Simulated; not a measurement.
# NbO2 at 9 levels of theory: results, times and hardware

NbO2 has 3 atoms, and is taken here with a charge of −1 and with spin multiplicity 5, which need not be its ground state. A run at the CCSD(T)/def2-TZVPPD level (136 basis functions) took 28 s, on 4 threads of an Arm Neoverse V2, building on an earlier run. Every run below took under a minute.

Neighbour distances: Nb–O 1.84 Å. Single points, computed with an electronic-structure code. Settings: unrestricted; no search from other starts; core potential; started from an earlier run. Each one ran with 4 threads of an Arm Neoverse V2.

| Method | Basis | Energy (hartree) | Correlation energy (hartree) | Wall time | Notes |
| --- | --- | --- | --- | --- | --- |
| BLYP-D4 | def2-TZVPD (120 functions) | −207.47627 | – | 1.2 s |  |
| PBE-D4 | def2-TZVPD (120 functions) | −207.37827 | – | 1.1 s |  |
| r²SCAN-D4 | def2-TZVPD (120 functions) | −207.45967 | – | 2.7 s |  |
| HSE06-D4 | def2-TZVPD (120 functions) | −207.30860 | – | 1.6 s |  |
| r²SCANh-D4 | def2-TZVPD (120 functions) | −207.42386 | – | 3.0 s |  |
| ωB97M-V | def2-TZVPD (120 functions) | −207.33970 | – | 14 s |  |
| MP2 | def2-TZVPD (120 functions) | −206.94896 | −0.78551 | 1.1 s | 2 frozen orbitals |
| RPA@PBE | def2-TZVPD (120 functions) | −207.31716 | −1.23941 | 1.8 s | 2 frozen orbitals |
| CCSD(T) | def2-TZVPPD (136 functions) | −207.06709 | −0.89965 | 28 s | 2 frozen orbitals |

No ratio to PBE-D4/def2-TZVPD is drawn for the higher levels, because of different settings or a start from an earlier run. The highest filled level lies above zero in at least one run, where the extra charge is then held only by the finite basis. The T1 diagnostic reaches 0.076, so coupled cluster is less dependable here than usual.

The CCSD(T)/def2-TZVPPD run was launched with `dft run in.yaml --threads 4 --pin off --events-out ev --progress --plain --max-ram 3916MiB`.

Times are wall-clock times, each measured once on a shared host, where other jobs can slow it. The times of the program are those of a development build of December 2026. The results hold for the settings shown, and need not be converged.
